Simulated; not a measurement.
# SiOBrF at 6 levels of theory: results, times and hardware

SiOBrF has 4 atoms, and is taken here as neutral and with spin multiplicity 1. A run at the CCSD(T)/def2-TZVPP level (152 basis functions) needed 47 s, on 2 threads of an Arm Neoverse V2.

Neighbour distances: O–Br 1.83 Å, Si–F 1.60 Å, Si–O 1.64 Å. Single points, computed with an electronic-structure code. Settings: def2-TZVPP (152 functions). Hardware for each run: 2 threads of an Arm Neoverse V2.

| Method | Energy (hartree) | Correlation energy (hartree) | HOMO–LUMO gap (eV) | Wall time | Notes |
| --- | --- | --- | --- | --- | --- |
| PBE-D4 | −3038.14171 | – | – | 1.6 s |  |
| r²SCAN-D4 | −3038.71571 | – | – | 3.9 s |  |
| B3LYP-D4 | −3038.89034 | – | – | 2.7 s |  |
| PBE0-D4 | −3038.24110 | – | 5.35 | 2.6 s |  |
| ωB97M-V | −3038.64020 | – | – | 9.5 s |  |
| CCSD(T) | −3036.66407 | −0.90119 | – | 47 s | 16 frozen orbitals |

At the same numerical settings on the same kind of machine, r²SCAN-D4 took about 2.4 times as long as PBE-D4, ωB97M-V about 5.9 times and CCSD(T) about 29 times.

The CCSD(T) run was launched with `dft run in.yaml --threads 2 --pin off --events-out ev --progress --plain --max-ram 4352MiB`.

Each time is the wall time of a single run on a host shared with other jobs, which makes it rough. The program was a development build of December 2026, and later builds may differ in speed. Unless noted, its times include a search for a lower state from other starts. Results belong to these settings; their convergence is not shown here.
